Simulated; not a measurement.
# C3H10Si2: results and run times by method

C3H10Si2 (SMILES C[SiH2]C1C[SiH2]1) has 15 atoms, and is taken here as neutral and with spin multiplicity 1. A run at the CCSD(T)/def2-TZVPP level (317 basis functions) took 17 min, on 4 threads of an Arm Neoverse V2.

Neighbour distances: Si–C 1.84 to 1.87 Å, C–C 1.55 Å, Si–H 1.48 to 1.49 Å, C–H 1.09 Å. Single points, computed with an electronic-structure code. Hardware for each run: 4 threads of an Arm Neoverse V2.

| Method | Basis | Energy (hartree) | Correlation energy (hartree) | HOMO–LUMO gap (eV) | Dipole (D) | Wall time | Notes |
| --- | --- | --- | --- | --- | --- | --- | --- |
| LDA | def2-TZVPP (317 functions) | −695.87936 | – | 5.12 | – | 1.8 s |  |
| BLYP-D4 | def2-TZVPP (317 functions) | −699.29626 | – | 5.12 | – | 2.9 s |  |
| B97M-V | def2-TZVPP (317 functions) | −699.21824 | – | 5.56 | – | 13 s |  |
| r²SCAN-D4 | def2-TZVPP (317 functions) | −699.23277 | – | 5.66 | 0.93 | 7.0 s | also forces |
| BHLYP-D4 | def2-TZVPP (317 functions) | −699.29421 | – | 8.81 | – | 5.0 s |  |
| HSE06-D4 | def2-TZVPP (317 functions) | −698.95229 | – | 6.29 | – | 5.5 s |  |
| PBE0-D4 | def2-TZVPP (317 functions) | −698.97427 | – | 7.05 | – | 4.5 s |  |
| PBE-QIDH | def2-TZVPP (317 functions) | −698.77809 | – | – | – | 8.5 s | 13 frozen orbitals |
| MP2 | def2-QZVPP (611 functions) | −698.17188 | −0.82272 | – | – | 38 s | 13 frozen orbitals |
| RPA@PBE | def2-TZVPP (317 functions) | −698.63022 | −1.36419 | – | – | 7.5 s | 13 frozen orbitals |
| CCSD(T) | def2-TZVPP (317 functions) | −698.19616 | −0.87062 | – | – | 17 min | 13 frozen orbitals |

On like hardware and at like settings, PBE-QIDH/def2-TZVPP took about 4.7 times as long as LDA/def2-TZVPP, RPA@PBE/def2-TZVPP about 4.2 times and CCSD(T)/def2-TZVPP about 570 times. No ratio to LDA/def2-TZVPP is drawn for r²SCAN-D4/def2-TZVPP or MP2/def2-QZVPP, since the runs differ in settings.

The CCSD(T)/def2-TZVPP run was launched with `dft run in.yaml --threads 4 --pin off --events-out ev --progress --plain --max-ram 10444MiB`.

Times are wall-clock times, each measured once on a host shared with other jobs, which makes it rough. The program was a development build of December 2026, and later builds may differ in speed. Unless noted, its times include a search for a lower state from other starts. Results belong to these settings; their convergence is not shown here.
